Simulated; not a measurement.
How long does r²SCAN take for C5H8SeSi?

C5H8SeSi (SMILES CC#CC=C[SiH2][SeH]) has 15 atoms, and is taken here as neutral and with spin multiplicity 1. A run at the r²SCAN-D4/def2-SVP level (160 basis functions) finished in 3.3 s, on 4 threads of an Arm Neoverse V1. Every run below took under ten seconds.

Neighbour distances include: Si–Se 2.31 Å, Si–C 1.88 Å, C–C 1.20 to 1.44 Å, Se–H 1.43 Å. Single points, run with an electronic-structure code. Hardware for each run: 4 threads of an Arm Neoverse V1.

Method     Basis                     Energy (hartree)  Wall time  Notes
r²SCAN-D4  def2-SVP (160 functions)  −2885.65819       3.3 s      no search from other starts
HF         STO-3G (60 functions)     −2850.76869       0.67 s

No cost ratio is given, since the runs differ in settings.

The r²SCAN-D4/def2-SVP run was launched with:
    dft run input.yaml --threads 4 --pin off --max-ram 7830MiB --events-out events.jsonl --progress --plain --runs-dir runs

Each time is the wall time of a single run on a host shared with other jobs, which makes it rough. The program was a development build of December 2026, and later builds may differ in speed. Unless noted, its times include a search for a lower state from other starts. The results hold for the settings shown, and need not be converged.
